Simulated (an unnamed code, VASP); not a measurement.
# The cost of calculations on Ag2TlN

The system is a crystal of composition Ag2TlN. A relaxation of cell and atoms at the r²SCAN+rVV10 level (8 atoms, 6×6×4 k mesh) finished in 55 s in the unnamed code, on 4 threads of an Arm Neoverse V1.

Starting cell: 8 atoms, space group P4/nmm, edges of 4.042, 4.042 and 9.685 Å, angles of 90°, 19.78 Å³ per atom. Relaxation of cell and atoms, computed with the unnamed code. Settings: plane waves to 500 eV with PAW; a 6×6×4 k mesh; no spin polarisation. r²SCAN+rVV10 took 55 s on 4 threads of an Arm Neoverse V1. Result: relaxed volume 20.05 Å³/atom, no gap.

Starting cell: 8 atoms, space group P1, edges of 4.101, 4.026 and 9.888 Å, angles of 90.5°, 90.7° and 89.9°, 20.41 Å³ per atom. Relaxation of cell and atoms, run with VASP 6.6.1. Settings: plane waves to 600 eV with PAW (Ag, N, Tl_d); a 4×4×2 k mesh; no spin polarisation; PBEsol with 1 MPI rank on an AMD EPYC (Zen 5). Result: relaxed volume 20.00 Å³/atom, no gap.

The r²SCAN+rVV10 run was launched with `dft run input.yaml --threads 4 --pin off --max-ram 4608MiB --backend cpu --events-out ev --progress --plain --runs-dir out`.

Times are wall-clock times, each measured once on a host shared with other jobs, which makes it rough. The times of the unnamed code are those of a development build of December 2026. Results belong to these settings; their convergence is not shown here.
